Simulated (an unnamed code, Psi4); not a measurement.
# Timings for SiHI3: PBE, CCSD(T) and more

SiHI3 has 5 atoms, and is taken here with a charge of +1 and with spin multiplicity 2. A run at the CCSD(T)/def2-SVP level (101 basis functions) needed 10 min in the unnamed code, on 1 thread of an Arm Neoverse V2.

Neighbour distances: Si–I 2.43 Å, Si–H 1.48 Å. Single points, run with the unnamed code. Settings: def2-SVP (101 functions); unrestricted; core potential. Each one ran with 1 thread of an Arm Neoverse V2.

| Method | Energy (hartree) | Correlation energy (hartree) | Wall time | Notes |
| --- | --- | --- | --- | --- |
| BLYP | −1182.71355 | – | 32 s |  |
| PBE | −1182.70127 | – | 31 s |  |
| r²SCAN | −1183.20241 | – | 86 s |  |
| HF | −1179.15113 | – | 80 s |  |
| B3LYP | −1183.17237 | – | 67 s |  |
| HSE06 | −1182.78293 | – | 70 s |  |
| PBE0 | −1182.79242 | – | 67 s |  |
| PBE-QIDH | −1181.81721 | – | 2.7 min | 17 frozen orbitals |
| MP2 | −1179.58112 | −0.42999 | 93 s | 17 frozen orbitals |
| RPA@PBE | −1179.83457 | −0.73560 | 68 s | 17 frozen orbitals |
| CCSD(T) | −1179.63598 | −0.48485 | 10 min | 17 frozen orbitals |

No ratio to PBE is drawn for the higher levels, because of different settings or searches for a lower state. MP2 gives 89 % of the correlation energy of CCSD(T). The T1 diagnostic reaches 0.052, so coupled cluster is less dependable here than usual.

The geometry is the same as above. Single points, computed with Psi4 1.11. Settings: def2-SVP (101 functions); unrestricted; core potential.

| Method | Energy (hartree) | Correlation energy (hartree) | Hardware | Notes |
| --- | --- | --- | --- | --- |
| PBE | −1182.70127 | – | 1 thread, AMD EPYC 7R43 (Zen 3) | also forces |
| r²SCAN | −1183.20166 | – | 1 thread, Intel Xeon Platinum 8581C (Emerald Rapids) | also forces |
| HF | −1179.13886 | – | 1 thread, AMD EPYC 7R43 (Zen 3) | also forces |
| BHLYP | −1182.71370 | – | 1 thread, AMD EPYC 7R43 (Zen 3) | also forces |
| B2PLYP | −1181.89675 | – | 1 thread, AMD EPYC 7R43 (Zen 3) | 17 frozen orbitals; density fitting for correlation |
| MP2 | −1179.59330 | −0.45444 | 1 thread, AMD EPYC 7R43 (Zen 3) | 17 frozen orbitals |
| MP3 | −1179.61750 | −0.47864 | 1 thread, Intel Xeon 6975P-C (Granite Rapids) | 17 frozen orbitals |

The CCSD(T) run was launched with `dft run run.yaml --threads 1 --pin off --max-ram 3480MiB --events-out events.jsonl --progress --plain --runs-dir runs`.

Each time is the wall time of a single run on a shared host, where other jobs can slow it. The unnamed code was a development build of December 2026, and later builds may differ in speed. Unless noted, its times include a search for a lower state from other starts. The results hold for the settings shown, and need not be converged.
